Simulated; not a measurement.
Timings for C12H10N2NbO2: PBE, RPA@PBE and more

C12H10N2NbO2 has 27 atoms, and is taken here as neutral and with spin multiplicity 2. A run at the RPA@PBE/def2-SVP level (305 basis functions) took 11 s, on one NVIDIA H100 GPU and 2 threads of an AMD EPYC 7R13 (Zen 3), building on an earlier run.

Neighbour distances include: Nb–N 2.05 Å, Nb–C 2.39 to 2.48 Å, C–O 1.19 Å, C–N 1.21 Å. Single points, computed with an electronic-structure code. Settings: unrestricted. Each run used one NVIDIA H100 GPU and 2 threads of an AMD EPYC 7R13 (Zen 3).

Method     Basis                      Energy (hartree)  Correlation energy (hartree)  Wall time  Notes
PBE-D4     def2-SVP (305 functions)   −779.04297        –                             8.0 s      no search from other starts; core potential; started from an earlier run
r²SCAN-D4  def2-TZVP (596 functions)  −780.30605        –                             12 s       no search from other starts; density fitting; core potential; started from an earlier run
HF         STO-3G (117 functions)     −4425.96026       –                             5.0 s      no search from other starts
PBE0-D4    def2-SVP (305 functions)   −779.02779        –                             6.5 s      no search from other starts; core potential; started from an earlier run
B2PLYP     def2-SVP (305 functions)   −778.96988        –                             11 s       16 frozen orbitals; density fitting; core potential
MP2        def2-SVP (305 functions)   −777.39896        −2.61680                      7.5 s      16 frozen orbitals; no search from other starts; core potential; started from an earlier run
RPA@PBE    def2-SVP (305 functions)   −778.52329        −3.91669                      11 s       16 frozen orbitals; no search from other starts; core potential; started from an earlier run

No ratio to PBE-D4/def2-SVP is drawn for the higher levels, because of different settings or a start from an earlier run.

The RPA@PBE/def2-SVP run was launched with:
    dft run in.yaml --threads 2 --pin off --events-out ev --progress --plain --max-ram 32768MiB --backend cuda --devices 0, --max-vram 18GiB

Times are wall-clock times, each measured once on a shared host, where other jobs can slow it. Other jobs may have used the GPU too. The times of the program are those of a development build of December 2026. Unless noted, its times include a search for a lower state from other starts. Results belong to these settings; their convergence is not shown here.
